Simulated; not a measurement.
# Timings for C6H6N2O: r²SCAN, CCSD(T) and more

C6H6N2O (SMILES C=Cc1cc(C=O)n[nH]1) has 15 atoms, and is taken here as neutral and with spin multiplicity 1. A run at the CCSD(T)/def2-SVP level (156 basis functions) finished in 2.0 min, on 2 threads of an Arm Neoverse V1. Every run below took under five minutes.

Neighbour distances include: C–O 1.21 Å, N–N 1.33 Å, C–N 1.34 to 1.38 Å, C–C 1.34 to 1.47 Å. Single points, computed with an electronic-structure code. Hardware for each run: 2 threads of an Arm Neoverse V1.
- MP2 (def2-TZVPP, 363 functions; 9 frozen orbitals): 29 s; energy −416.14098 hartree, correlation energy −1.57455 hartree
- CCSD(T) (def2-SVP, 156 functions; 9 frozen orbitals): 2.0 min; energy −415.47882 hartree, correlation energy −1.38312 hartree

No ratio is drawn from the two times, since the runs differ in settings.

Another geometry was used too. Neighbour distances include: C–O 1.21 Å, N–N 1.32 Å, C–N 1.33 to 1.36 Å, C–C 1.33 to 1.45 Å. Single point, computed with an electronic-structure code. Settings: def2-SVP (156 functions); no search from other starts. r²SCAN-D4 took 4.8 s on 2 threads of an Arm Neoverse V1. Result: energy −416.39454 hartree, HOMO–LUMO gap 3.81 eV.

The CCSD(T)/def2-SVP run was launched with `dft run input.yaml --threads 2 --pin off --max-ram 5220MiB --events-out events.jsonl --progress --plain --runs-dir runs`.

Times are wall-clock times, each measured once on a shared host, where other jobs can slow it. The program was a development build of December 2026, and later builds may differ in speed. Unless noted, its times include a search for a lower state from other starts. The results hold for the settings shown, and need not be converged.
